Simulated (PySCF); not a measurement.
C2H5BF2O2: results and run times by method

C2H5BF2O2 (SMILES BOCOC(F)F) has 12 atoms, and is taken here as neutral and with spin multiplicity 1. An NMR calculation at the B3LYP/pcSseg-1 level (144 basis functions) finished in 11 s in PySCF, on 1 thread of an Arm Neoverse V1. Every run below took under a minute.

Neighbour distances include: C–F 1.33 to 1.35 Å, C–O 1.36 to 1.40 Å, B–O 1.35 Å, C–H 1.10 Å. NMR calculations, computed with PySCF 2.14.0 (with in-house routines). Settings: pcSseg-1 (144 functions); density fitting. Each run used 1 thread of an Arm Neoverse V1.

Method   Mean C shielding (ppm)  Mean H shielding (ppm)  HOMO–LUMO gap (eV)  Wall time
LDA      65.8                    25.02                   5.50                15 s
PBE      68.9                    25.53                   5.69                18 s
B3LYP    70.5                    25.90                   7.79                11 s
B97-2    77.9                    25.93                   8.01                10 s
ωB97X-D  77.8                    25.96                   12.15               14 s

With matching settings and hardware, B3LYP took about 0.60 times as long as PBE. A ratio under one can come from fewer iterations or a quieter host.

Each time is the wall time of a single run on a host shared with other jobs, which makes it rough. The results hold for the settings shown, and need not be converged.
